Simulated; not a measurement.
# Timings for AlSi2H6OF3: revPBE and PBE0

AlSi2H6OF3 (SMILES [F][Al-]([F])([F])[O+]([SiH3])[SiH3]) has 13 atoms, and is taken here as neutral and with spin multiplicity 3, which need not be its ground state. A run at the PBE0/def2-SVPD level (212 basis functions) needed 41 s, on 2 threads of an Intel Xeon 6975P-C (Granite Rapids). Every run below took under a minute.

Neighbour distances: Al–F 1.66 to 1.68 Å, Si–O 1.74 Å, Al–O 1.90 Å, Si–H 1.48 to 1.49 Å. Single point, run with an electronic-structure code. Settings: def2-SVPD (212 functions); unrestricted. PBE0 took 41 s on 2 threads of an Intel Xeon 6975P-C (Granite Rapids). Result: energy −1198.59284 hartree.

Another geometry was used too. Neighbour distances: Al–F 1.65 to 1.66 Å, Si–O 1.71 to 1.72 Å, Al–O 1.90 Å, Si–H 1.47 to 1.49 Å. Single point, computed with an electronic-structure code. Settings: STO-3G (53 functions); unrestricted. revPBE-D3(BJ) took 11 s on 4 threads of an Arm Neoverse V2. Result: energy −1184.42517 hartree.

The PBE0/def2-SVPD run was launched with `dft run input.yaml --threads 2 --pin off --max-ram 6090MiB --events-out events.jsonl --progress --plain --runs-dir runs`.

Times are wall-clock times, each measured once on a host shared with other jobs, which makes it rough. The times of the program are those of a development build of December 2026. Unless noted, its times include a search for a lower state from other starts. Results belong to these settings; their convergence is not shown here.
